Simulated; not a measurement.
AlGeSi: results and run times by method

AlGeSi has 3 atoms, and is taken here as neutral and with spin multiplicity 6, which need not be its ground state. A run at the CCSDT(Q)/cc-pVTZ level (111 basis functions) needed 13 s, on one NVIDIA H100 GPU and 2 threads of an AMD EPYC 7R13 (Zen 3).

Neighbour distances: Al–Ge 2.49 Å, Al–Si 2.41 Å. Single points, computed with an electronic-structure code. Settings: cc-pVTZ (111 functions); unrestricted.

Method     Energy (hartree)  Correlation energy (hartree)  Dipole (D)  Wall time  Hardware                                            Notes
PBE        −2608.25907       –                             –           1.4 s      1 × NVIDIA H100 + 2 threads, AMD EPYC 7R13 (Zen 3)
r²SCAN     −2608.78691       –                             0.09        1.6 s      1 × NVIDIA H100 + 2 threads, AMD EPYC 7R13 (Zen 3)  also forces
HF         −2606.18636       –                             –           4.8 s      1 thread, AMD EPYC 7R13 (Zen 3)
B3LYP      −2608.92693       –                             –           1.2 s      1 × NVIDIA H100 + 2 threads, AMD EPYC 7R13 (Zen 3)
CAM-B3LYP  −2608.95794       –                             –           1.4 s      1 × NVIDIA H100 + 2 threads, AMD EPYC 7R13 (Zen 3)
PBE0       −2608.35483       –                             0.04        1.4 s      1 × NVIDIA H100 + 2 threads, AMD EPYC 7R13 (Zen 3)  also forces
B2PLYP     −2608.19464       –                             –           1.4 s      1 × NVIDIA H100 + 2 threads, AMD EPYC 7R13 (Zen 3)  24 frozen orbitals
RPA@PBE    −2606.55632       −0.40934                      –           1.6 s      1 × NVIDIA H100 + 2 threads, AMD EPYC 7R13 (Zen 3)  24 frozen orbitals
CCSD(T)    −2606.43017       −0.24381                      –           7.5 s      1 × NVIDIA H100 + 2 threads, AMD EPYC 7R13 (Zen 3)  24 frozen orbitals; also forces
CCSDT(Q)   −2606.43411       −0.24775                      –           13 s       1 × NVIDIA H100 + 2 threads, AMD EPYC 7R13 (Zen 3)  24 frozen orbitals

No ratio to PBE is drawn for the higher levels, because of different settings or searches for a lower state. CCSDT(Q) lies 3.94 millihartree below CCSD(T).

The CCSDT(Q) run was launched with:
    dft run in.yaml --threads 2 --pin off --events-out ev --progress --plain --max-ram 16896MiB --backend cuda --devices 0, --max-vram 18GiB

Times are wall-clock times, each measured once on a host shared with other jobs, which makes it rough. Other jobs may have used the GPU too. The times of the program are those of a development build of December 2026. Unless noted, its times include a search for a lower state from other starts. The results hold for the settings shown, and need not be converged.
